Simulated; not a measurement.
# C4H10Cl2GaN at 11 levels of theory: results, times and hardware

C4H10Cl2GaN (SMILES CC[N](CC)[Ga]([Cl])[Cl]) has 18 atoms, and is taken here as neutral and with spin multiplicity 1. A run at the CCSD(T)/def2-TZVPP level (427 basis functions) finished in 25 s, on one NVIDIA H100 GPU and 4 threads of an AMD EPYC 7R13 (Zen 3). Every run below took under a minute.

Neighbour distances include: Ga–Cl 2.13 Å, Ga–N 1.80 Å, C–N 1.45 Å, C–C 1.52 Å. Single points, run with an electronic-structure code. Each one ran with one NVIDIA H100 GPU and 4 threads of an AMD EPYC 7R13 (Zen 3).

| Method | Basis | Energy (hartree) | Correlation energy (hartree) | HOMO–LUMO gap (eV) | Dipole (D) | Wall time | Notes |
| --- | --- | --- | --- | --- | --- | --- | --- |
| LDA | def2-TZVPP (427 functions) | −3050.75202 | – | 3.62 | – | 2.5 s |  |
| revPBE-D4 | def2-TZVPP (427 functions) | −3058.35947 | – | 3.79 | – | 2.1 s |  |
| B97M-V | def2-TZVPP (427 functions) | −3058.08343 | – | 4.27 | – | 3.1 s |  |
| r²SCAN-D4 | def2-TZVPP (427 functions) | −3058.49938 | – | 4.24 | 2.99 | 2.8 s | also forces |
| HSE06-D4 | def2-TZVPP (427 functions) | −3057.86605 | – | 5.15 | – | 5.5 s |  |
| PBE0-D4 | def2-TZVPP (427 functions) | −3057.89557 | – | 5.92 | – | 2.3 s |  |
| ωB97X-V | def2-TZVPP (427 functions) | −3058.32374 | – | 10.38 | – | 7.0 s |  |
| PBE-QIDH | def2-TZVPP (427 functions) | −3057.35498 | – | – | – | 3.6 s | 24 frozen orbitals |
| MP2 | def2-QZVPP (814 functions) | −3056.16378 | −1.85413 | – | – | 12 s | 24 frozen orbitals |
| RPA@PBE | def2-TZVPP (427 functions) | −3056.58260 | −2.45357 | – | – | 3.3 s | 24 frozen orbitals |
| CCSD(T) | def2-TZVPP (427 functions) | −3055.88073 | −1.64651 | – | – | 25 s | 24 frozen orbitals |

No ratio to LDA/def2-TZVPP is drawn for the higher levels, because of different settings or a GPU on a shared host.

The CCSD(T)/def2-TZVPP run was launched with `dft run in.yaml --threads 4 --pin off --events-out ev --progress --plain --max-ram 41984MiB --backend cuda --devices 0, --max-vram 37GiB`.

Each time is the wall time of a single run on a shared host, where other jobs can slow it. Other jobs may have used the GPU too. The times of the program are those of a development build of December 2026. Unless noted, its times include a search for a lower state from other starts. Results belong to these settings; their convergence is not shown here.
